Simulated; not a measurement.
# Na31Cl32: results and run times by method

The system is a supercell of composition Na31Cl32. A run at the HSE06 level (63 atoms, 1×1×1 shifted k mesh) needed 42 s, on one NVIDIA GB200 GPU and 8 threads of an Arm Neoverse V2. Every run below took under a minute.

Cell: 63 atoms, edges of 11.200 Å, angles of 90°, 22.30 Å³ per atom. Single point with forces, populations and analysis of states, run with an electronic-structure code. Settings: plane waves to 420 eV with PAW; a 1×1×1 shifted k mesh; spin-polarised; symmetry off. HSE06 took 42 s on one NVIDIA GB200 GPU and 8 threads of an Arm Neoverse V2. Result: largest force 0.055 eV/Å.

At one k point in this cell, the results of HSE06 may be off.

Starting cell: 63 atoms, edges of 11.200 Å, angles of 90°, 22.30 Å³ per atom. Its atoms' positions may differ from those above. Relaxation of the atoms, computed with an electronic-structure code. Further output: populations. Settings: plane waves to 420 eV with PAW; a 1×1×1 shifted k mesh; spin-polarised; symmetry off. PBEsol took 4.3 s on one NVIDIA GB200 GPU and 8 threads of an Arm Neoverse V2. Result: no gap, net moment 0.99 μB.

The HSE06 run was launched with `dft run in.yaml --threads 8 --pin off --max-ram 118750MiB --runs-dir r --events-out ev --progress --plain --backend cuda --devices 0, --max-vram 170GiB`.

Times are wall-clock times, each measured once on a shared host, where other jobs can slow it. Other jobs may have used the GPU too. The times of the program are those of a development build of December 2026. With spin, its times can include a search for a lower state. The 1×1×1 mesh is coarse, and a denser one would cost more. Results belong to these settings; their convergence is not shown here.
